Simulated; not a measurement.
# LiHCl: results and run times by method

LiHCl has 3 atoms, and is taken here with a charge of +1 and with spin multiplicity 1. A run at the CCSD(T)/def2-TZVPD level (67 basis functions) needed 4.7 s, on 1 thread of an Arm Neoverse V1. Every run below took under ten seconds.

No bond of normal length joins Li, H and Cl, which come within 2.37 Å. Single point with forces, run with an electronic-structure code. Settings: def2-TZVPD (67 functions). CCSD(T) took 4.7 s on 1 thread of an Arm Neoverse V1. Result: energy −467.45765 hartree, correlation energy −0.31605 hartree.

Another geometry was used too. No bond of normal length joins Li, H and Cl, which come within 2.09 Å. Single point with forces, run with an electronic-structure code. Settings: aug-cc-pVTZ (119 functions). B3LYP-D4 took 3.5 s on 1 thread of an Arm Neoverse V2. Result: energy −467.92282 hartree.

The CCSD(T)/def2-TZVPD run was launched with `dft run input.yaml --threads 1 --pin off --max-ram 2560MiB --backend cpu --events-out ev --progress --plain --runs-dir out`.

Each time is the wall time of a single run on a host shared with other jobs, which makes it rough. The times of the program are those of a development build of December 2026. Unless noted, its times include a search for a lower state from other starts. Results belong to these settings; their convergence is not shown here.
